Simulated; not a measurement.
# Sr3Ca5Ti8O24: results and run times by method

The system is a periodic cell of composition Sr3Ca5Ti8O24. A run at the HSE06 level (40 atoms, 1×1×1 k mesh) needed 9.8 s, on one NVIDIA H100 GPU and 2 threads of an AMD EPYC 7R13 (Zen 3). Every run below took under a minute.

Cell: 40 atoms, edges of 7.682 Å, angles of 90°, 11.33 Å³ per atom. Single point with forces, populations, fields on a grid and analysis of states, computed with an electronic-structure code. Settings: plane waves to 420 eV with PAW; a 1×1×1 k mesh; no spin polarisation. HSE06 took 9.8 s on one NVIDIA H100 GPU and 2 threads of an AMD EPYC 7R13 (Zen 3). Result: gap 3.60 eV, largest force 1.591 eV/Å.

The forces show that the atoms are well away from equilibrium.

Starting cell: 40 atoms, edges of 7.721 Å, angles of 90°, 11.51 Å³ per atom. Relaxation of the atoms and part of the cell, computed with an electronic-structure code. Further output: populations. Settings: plane waves to 420 eV with PAW; a 1×1×1 shifted k mesh; no spin polarisation; symmetry off. PBEsol took 29 s on one NVIDIA H100 GPU and 2 threads of an AMD EPYC 7R13 (Zen 3). Result: relaxed volume 11.33 Å³/atom, gap 2.97 eV.

The HSE06 run was launched with `dft run in.yaml --threads 2 --pin off --max-ram 19000MiB --runs-dir r --events-out ev --progress --plain --backend cuda --devices 0, --max-vram 18GiB`.

Times are wall-clock times, each measured once on a shared host, where other jobs can slow it. Other jobs may have used the GPU too. The program was a development build of December 2026, and later builds may differ in speed. Gaps are read on the k mesh, which can miss the band edges. The 1×1×1 mesh is coarse, and a denser one would cost more. Results belong to these settings; their convergence is not shown here.
